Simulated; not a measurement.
# What LDA and CCSD(T) cost for CH6Al2BCl

CH6Al2BCl has 11 atoms, and is taken here as neutral and with spin multiplicity 1. A run at the CCSD(T)/def2-TZVPP level (272 basis functions) took 1.8 min, on 4 threads of an Arm Neoverse V2. Every run below took under five minutes.

Neighbour distances include: Al–Cl 2.08 Å, Al–Al 2.58 Å, Al–C 1.92 to 2.05 Å, Al–B 2.18 Å. Single points, run with an electronic-structure code. Each run used 4 threads of an Arm Neoverse V2.

| Method | Basis | Energy (hartree) | Correlation energy (hartree) | HOMO–LUMO gap (eV) | Dipole (D) | Wall time | Notes |
| --- | --- | --- | --- | --- | --- | --- | --- |
| LDA | def2-TZVPP (272 functions) | −1007.45732 | – | 4.02 | – | 1.4 s |  |
| revPBE-D4 | def2-TZVPP (272 functions) | −1011.55214 | – | 4.27 | – | 2.3 s |  |
| B97M-V | def2-TZVPP (272 functions) | −1011.53501 | – | 4.75 | – | 9.5 s |  |
| r²SCAN-D4 | def2-TZVPP (272 functions) | −1011.62026 | – | 4.71 | 1.01 | 5.5 s | also forces |
| BHLYP-D4 | def2-TZVPP (272 functions) | −1011.71835 | – | 8.26 | – | 3.7 s |  |
| HSE06-D4 | def2-TZVPP (272 functions) | −1011.25541 | – | 5.46 | – | 3.7 s |  |
| PBE0-D4 | def2-TZVPP (272 functions) | −1011.28056 | – | 6.24 | – | 3.3 s |  |
| B2PLYP | def2-TZVPP (272 functions) | −1011.30767 | – | – | – | 6.5 s | 17 frozen orbitals |
| MP2 | def2-QZVPP (504 functions) | −1010.20911 | −0.68398 | – | – | 21 s | 17 frozen orbitals |
| RPA@PBE | def2-TZVPP (272 functions) | −1010.56834 | −1.13387 | – | – | 5.5 s | 17 frozen orbitals |
| CCSD(T) | def2-TZVPP (272 functions) | −1010.21881 | −0.72383 | – | – | 1.8 min | 17 frozen orbitals |

With matching settings and hardware, B2PLYP/def2-TZVPP took about 4.7 times as long as LDA/def2-TZVPP, RPA@PBE/def2-TZVPP about 3.9 times and CCSD(T)/def2-TZVPP about 78 times. No ratio to LDA/def2-TZVPP is drawn for r²SCAN-D4/def2-TZVPP or MP2/def2-QZVPP, since the runs differ in settings.

The CCSD(T)/def2-TZVPP run was launched with `dft run in.yaml --threads 4 --pin off --events-out ev --progress --plain --max-ram 10444MiB`.

Each time is the wall time of a single run on a host shared with other jobs, which makes it rough. The times of the program are those of a development build of December 2026. Unless noted, its times include a search for a lower state from other starts. The results hold for the settings shown, and need not be converged.
